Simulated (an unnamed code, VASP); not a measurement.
# How long does r²SCAN0 take for TlAl3?

The system is a crystal of composition TlAl3. A run at the r²SCAN0 level (4 atoms, 4×4×4 k mesh) took 7.6 min in VASP, with 1 MPI rank on an Intel Xeon 6975P-C (Granite Rapids).

Cell: 4 atoms, space group Pm-3m, edges of 4.354 Å, angles of 90°, 20.64 Å³ per atom. Single points, run with VASP 6.6.1. Settings: no spin polarisation.

| Method | Basis | k mesh | Gap (eV) | Pressure (GPa) | Wall time | Hardware | Notes |
| --- | --- | --- | --- | --- | --- | --- | --- |
| PBE | PAW (Al, Tl_d), 520 eV | 6×6×6 | none | −1.0 | 23 s | 1 MPI rank, AMD EPYC 7R43 (Zen 3) |  |
| PBEsol | PAW (Al, Tl_d), 500 eV | 4×4×4 | none | −2.1 | 7.3 s | 1 MPI rank, AMD EPYC 7R13 (Zen 3) |  |
| r²SCAN0 | PAW (Al, Tl_d), 440 eV | 4×4×4 | none | −1.9 | 7.6 min | 1 MPI rank, Intel Xeon 6975P-C (Granite Rapids) | also fields on a grid |

No ratio to PBE is drawn for r²SCAN0, since the runs differ in hardware and settings. The time of r²SCAN0 includes a first step with PBE, which took 5.2 s.

Starting cell: 8 atoms, space group Cmmm, edges of 5.975 Å, angles of 60°, 18.85 Å³ per atom. Relaxation of cell and atoms, computed with the unnamed code. Settings: plane waves to 500 eV with PAW; an 8×8×8 k mesh; no spin polarisation; r²SCAN. Result: relaxed volume 19.60 Å³/atom, no gap.

Each step of the r²SCAN0 run was launched with `mpirun -np 1 vasp_std > vasp.out`.

Times are wall-clock times, each measured once on a host shared with other jobs, which makes it rough. The results hold for the settings shown, and need not be converged.
